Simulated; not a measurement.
# Timings for CH5AlGe: r²SCAN and PBE0

CH5AlGe has 8 atoms, and is taken here as neutral and with spin multiplicity 3, which need not be its ground state. A run at the PBE0/def2-TZVPD level (179 basis functions) needed 5.1 s, on 2 threads of an Intel Xeon 6975P-C (Granite Rapids).

Neighbour distances: Al–Ge 2.34 Å, Al–C 1.97 Å, Ge–H 1.72 Å, C–H 1.10 Å. Single point, run with an electronic-structure code. Settings: def2-TZVPD (179 functions); unrestricted. PBE0 took 5.1 s on 2 threads of an Intel Xeon 6975P-C (Granite Rapids). Result: energy −2360.02430 hartree.

Another geometry was used too. Neighbour distances: Al–Ge 2.38 Å, Al–C 2.02 Å, Ge–H 1.65 Å, C–H 1.10 Å. Single point, run with an electronic-structure code. Settings: def2-SVP (89 functions); unrestricted; no search from other starts. r²SCAN-D4 took 1.9 s on 2 threads of an Intel Xeon 6975P-C (Granite Rapids). Result: energy −2359.96686 hartree.

The PBE0/def2-TZVPD run was launched with `dft run input.yaml --threads 2 --pin off --max-ram 4350MiB --events-out events.jsonl --progress --plain --runs-dir runs`.

Each time is the wall time of a single run on a shared host, where other jobs can slow it. The program was a development build of December 2026, and later builds may differ in speed. Unless noted, its times include a search for a lower state from other starts. The results hold for the settings shown, and need not be converged.
